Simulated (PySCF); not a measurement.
# How long does B3LYP take for C3H3O2?

C3H3O2 (SMILES O=[C]CC=O) has 8 atoms, and is taken here as neutral and with spin multiplicity 2. A run at the B3LYP-D3(BJ)/def2-TZVP level (173 basis functions) needed 14 s in PySCF, on 1 thread of an Arm Neoverse N1. Every run below took under a minute.

Neighbour distances: C–O 1.18 to 1.20 Å, C–C 1.51 to 1.52 Å, C–H 1.10 to 1.12 Å. Single points, computed with PySCF 2.14.0 (with in-house routines). Settings: def2-TZVP (173 functions); unrestricted; density fitting. Each run used 1 thread of an Arm Neoverse N1.

| Method | Energy (hartree) | Dipole (D) | Wall time |
| --- | --- | --- | --- |
| BLYP-D3(BJ) | −266.55835 | 1.78 | 21 s |
| PBE-D3(BJ) | −266.30828 | 1.77 | 21 s |
| r²SCAN-D3(BJ) | −266.46362 | 1.88 | 46 s |
| HF | −265.12306 | 2.33 | 7.8 s |
| B3LYP-D3(BJ) | −266.61518 | 1.89 | 14 s |
| LC-ωPBE | −266.42531 | 1.96 | 28 s |
| PBE0-D3(BJ) | −266.30578 | 1.91 | 15 s |

With matching settings and hardware, B3LYP-D3(BJ) took about 0.66 times as long as PBE-D3(BJ). A ratio under one can come from fewer iterations or a quieter host. No ratio to PBE-D3(BJ) is drawn for r²SCAN-D3(BJ), LC-ωPBE or PBE0-D3(BJ), because of different settings or possibly different loads on the hosts.

Each time is the wall time of a single run on a shared host, where other jobs can slow it. The results hold for the settings shown, and need not be converged.
